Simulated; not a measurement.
# The cost of calculations on C3H7FSSi

C3H7FSSi (SMILES CSC=C[SiH2]F) has 13 atoms, and is taken here as neutral and with spin multiplicity 1. A run at the CCSD(T)/def2-SVP level (127 basis functions) needed 24 s, on 2 threads of an Intel Xeon at 2.7 GHz.

Neighbour distances include: Si–F 1.63 Å, C–S 1.75 to 1.81 Å, Si–C 1.84 Å, C–C 1.35 Å. Single points, computed with an electronic-structure code. Hardware for each run: 2 threads of an Intel Xeon at 2.7 GHz.
- MP2 (def2-TZVPP, 306 functions; 14 frozen orbitals): 20 s; energy −904.78500 hartree, correlation energy −1.04471 hartree
- CCSD(T) (def2-SVP, 127 functions; 14 frozen orbitals): 24 s; energy −904.14370 hartree, correlation energy −0.91082 hartree

No cost ratio is given, since the runs differ in settings.

Another geometry was used too. Neighbour distances include: Si–F 1.62 Å, C–S 1.75 to 1.82 Å, Si–C 1.87 Å, C–C 1.33 Å. Single point, run with an electronic-structure code. Settings: def2-SVP (127 functions); no search from other starts. r²SCAN-D4 took 3.6 s on 2 threads of an Intel Xeon at 2.7 GHz. Result: energy −905.54067 hartree.

The CCSD(T)/def2-SVP run was launched with `dft run input.yaml --threads 2 --pin off --max-ram 4350MiB --events-out events.jsonl --progress --plain --runs-dir runs`.

Each time is the wall time of a single run on a shared host, where other jobs can slow it. The times of the program are those of a development build of December 2026. Unless noted, its times include a search for a lower state from other starts. Results belong to these settings; their convergence is not shown here.
